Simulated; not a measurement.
AsH at 14 levels of theory: results, times and hardware

AsH has 2 atoms, and is taken here with a charge of −1 and with spin multiplicity 2. A run at the full CI/aug-cc-pVDZ level (45 basis functions) finished in 12 s, on one NVIDIA H100 GPU and 2 threads of an AMD EPYC 7R13 (Zen 3). Every run below took under a minute.

Neighbour distances: As–H 1.55 Å. The geometry need not be a minimum. Single points, computed with an electronic-structure code.

Method         Basis                       Energy (hartree)  Correlation energy (hartree)  Wall time  Hardware                                            Notes
PBE            aug-cc-pVDZ (45 functions)  −2236.09005       –                             2.4 s      1 thread, AMD EPYC 7R13 (Zen 3)                     unrestricted
r²SCAN         aug-cc-pVDZ (45 functions)  −2236.41742       –                             2.1 s      1 thread, AMD EPYC 7R13 (Zen 3)                     unrestricted
HF             aug-cc-pVDZ (45 functions)  −2234.73379       –                             1.2 s      1 thread, AMD EPYC 7R13 (Zen 3)                     unrestricted
B3LYP          aug-cc-pVDZ (45 functions)  −2236.47728       –                             1.3 s      1 thread, AMD EPYC 7R13 (Zen 3)                     unrestricted
PBE0           aug-cc-pVDZ (45 functions)  −2236.15590       –                             1.1 s      1 thread, AMD EPYC 7R13 (Zen 3)                     unrestricted
ωB97M-V        aug-cc-pVDZ (45 functions)  −2236.30104       –                             3.3 s      1 thread, AMD EPYC 7R13 (Zen 3)                     unrestricted
B2PLYP         aug-cc-pVDZ (45 functions)  −2236.00766       –                             1.1 s      1 thread, AMD EPYC 7R13 (Zen 3)                     14 frozen orbitals; unrestricted
MP2            cc-pVTZ-DK (57 functions)   −2259.71190       −0.12993                      0.42 s     1 thread, Arm Neoverse V1                           14 frozen orbitals; restricted open-shell; no search from other starts
RPA@PBE        aug-cc-pVDZ (45 functions)  −2234.92545       −0.20686                      3.7 s      1 thread, AMD EPYC 7R13 (Zen 3)                     14 frozen orbitals; unrestricted
MRCISD+Q(3,3)  aug-cc-pVDZ (45 functions)  −2234.86515       –                             2.9 s      1 thread, AMD EPYC 7R13 (Zen 3)                     frozen core; restricted open-shell
CCSD(T)        aug-cc-pVDZ (45 functions)  −2234.86461       −0.13082                      9.0 s      1 thread, AMD EPYC 7R13 (Zen 3)                     14 frozen orbitals; unrestricted
CCSD(T)        aug-cc-pVTZ (82 functions)  −2234.96427       −0.15882                      37 s       1 thread, Arm Neoverse V1                           14 frozen orbitals; unrestricted; also forces
CCSDT(Q)       aug-cc-pVDZ (45 functions)  −2234.86562       −0.13183                      13 s       1 thread, AMD EPYC 7R13 (Zen 3)                     14 frozen orbitals; unrestricted
CCSDTQ         aug-cc-pVDZ (45 functions)  −2234.86564       −0.13185                      12 s       1 × NVIDIA H100 + 2 threads, AMD EPYC 7R13 (Zen 3)  14 frozen orbitals; unrestricted
full CI        aug-cc-pVDZ (45 functions)  −2234.86556       –                             12 s       1 × NVIDIA H100 + 2 threads, AMD EPYC 7R13 (Zen 3)  14 frozen orbitals; restricted open-shell

No ratio to PBE/aug-cc-pVDZ is drawn for the higher levels, because of different hardware or settings or searches for a lower state. The highest filled level lies above zero in at least one run, where the extra charge is then held only by the finite basis. CCSDTQ/aug-cc-pVDZ lies 1.03 millihartree below CCSD(T)/aug-cc-pVDZ.

The full CI/aug-cc-pVDZ run was launched with:
    dft run in.yaml --threads 2 --pin off --events-out ev --progress --plain --max-ram 24576MiB --backend cuda --devices 0, --max-vram 18GiB

Times are wall-clock times, each measured once on a host shared with other jobs, which makes it rough. Other jobs may have used the GPU too. The program was a development build of December 2026, and later builds may differ in speed. Unless noted, its times include a search for a lower state from other starts. Results belong to these settings; their convergence is not shown here.
